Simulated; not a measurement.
# The cost of calculations on CHBFNO

CHBFNO has 6 atoms, and is taken here with a charge of +1 and with spin multiplicity 2. A run at the CCSD(T)/def2-QZVPP level (315 basis functions) needed 33 s, on one NVIDIA H100 GPU and 2 threads of an AMD EPYC 7R13 (Zen 3). Every run below took under a minute.

Neighbour distances include: C–O 1.16 Å, B–F 1.32 Å, C–N 1.20 Å, B–N 1.42 Å. Single points, run with an electronic-structure code. Settings: unrestricted.

| Method | Basis | Energy (hartree) | Correlation energy (hartree) | Wall time | Hardware | Notes |
| --- | --- | --- | --- | --- | --- | --- |
| PBE-D4 | def2-TZVPP (169 functions) | −292.86656 | – | 5.5 s | 2 threads, AMD EPYC 7R13 (Zen 3) |  |
| r²SCAN-D4 | def2-TZVPP (169 functions) | −293.03499 | – | 12 s | 2 threads, AMD EPYC 7R13 (Zen 3) |  |
| B3LYP-D4 | def2-TZVPP (169 functions) | −293.18012 | – | 6.5 s | 2 threads, AMD EPYC 7R13 (Zen 3) |  |
| PBE0-D4 | def2-TZVPP (169 functions) | −292.85251 | – | 7.0 s | 2 threads, AMD EPYC 7R13 (Zen 3) |  |
| ωB97M-V | def2-TZVPP (169 functions) | −293.08562 | – | 26 s | 2 threads, AMD EPYC 7R13 (Zen 3) |  |
| B2PLYP | def2-TZVPP (169 functions) | −292.97323 | – | 14 s | 2 threads, AMD EPYC 7R13 (Zen 3) | 5 frozen orbitals |
| CCSD(T) | def2-TZVPP (169 functions) | −292.62836 | −0.90267 | 6.5 s | 1 × NVIDIA H100 + 2 threads, AMD EPYC 7R13 (Zen 3) | 5 frozen orbitals |
| CCSD(T) | def2-QZVPP (315 functions) | −292.70480 | −0.96635 | 33 s | 1 × NVIDIA H100 + 2 threads, AMD EPYC 7R13 (Zen 3) | 5 frozen orbitals |

No ratio to PBE-D4/def2-TZVPP is drawn for the higher levels, because of different hardware or settings or searches for a lower state. ⟨S²⟩ of the unrestricted determinant reaches 0.93, against 0.75 for a pure spin state.

The CCSD(T)/def2-QZVPP run was launched with `dft run in.yaml --threads 2 --pin off --events-out ev --progress --plain --max-ram 22528MiB --backend cuda --devices 0, --max-vram 18GiB`.

Times are wall-clock times, each measured once on a shared host, where other jobs can slow it. Other jobs may have used the GPU too. The program was a development build of December 2026, and later builds may differ in speed. Unless noted, its times include a search for a lower state from other starts. Results belong to these settings; their convergence is not shown here.
